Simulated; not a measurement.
# Timings for C5H8FO: r²SCAN, CCSD(T) and more

C5H8FO (SMILES CC(C#[O+])CCF) has 15 atoms, and is taken here with a charge of +1 and with spin multiplicity 1. A run at the CCSD(T)/def2-SVP level (138 basis functions) finished in 28 s, on 4 threads of an Arm Neoverse V1. Every run below took under a minute.

Neighbour distances: C–F 1.39 Å, C–O 1.12 Å, C–C 1.45 to 1.54 Å, C–H 1.10 to 1.11 Å. Single points, run with an electronic-structure code. Each one ran with 4 threads of an Arm Neoverse V1.

| Method | Basis | Energy (hartree) | Correlation energy (hartree) | Wall time | Notes |
| --- | --- | --- | --- | --- | --- |
| MP2 | def2-TZVPP (329 functions) | −369.47171 | −1.29088 | 8.4 s | 7 frozen orbitals |
| CCSD(T) | def2-SVP (138 functions) | −368.87635 | −1.12848 | 28 s | 7 frozen orbitals |

No cost ratio is given, since the runs differ in settings.

Another geometry was used too. Neighbour distances: C–F 1.39 Å, C–O 1.12 Å, C–C 1.41 to 1.55 Å, C–H 1.09 to 1.10 Å. Single point, computed with an electronic-structure code. Settings: def2-SVP (138 functions); no search from other starts. r²SCAN-D4 took 1.8 s on 4 threads of an Arm Neoverse V1. Result: energy −369.63971 hartree.

The CCSD(T)/def2-SVP run was launched with `dft run input.yaml --threads 4 --pin off --max-ram 7830MiB --events-out events.jsonl --progress --plain --runs-dir runs`.

Times are wall-clock times, each measured once on a shared host, where other jobs can slow it. The program was a development build of December 2026, and later builds may differ in speed. Unless noted, its times include a search for a lower state from other starts. Results belong to these settings; their convergence is not shown here.
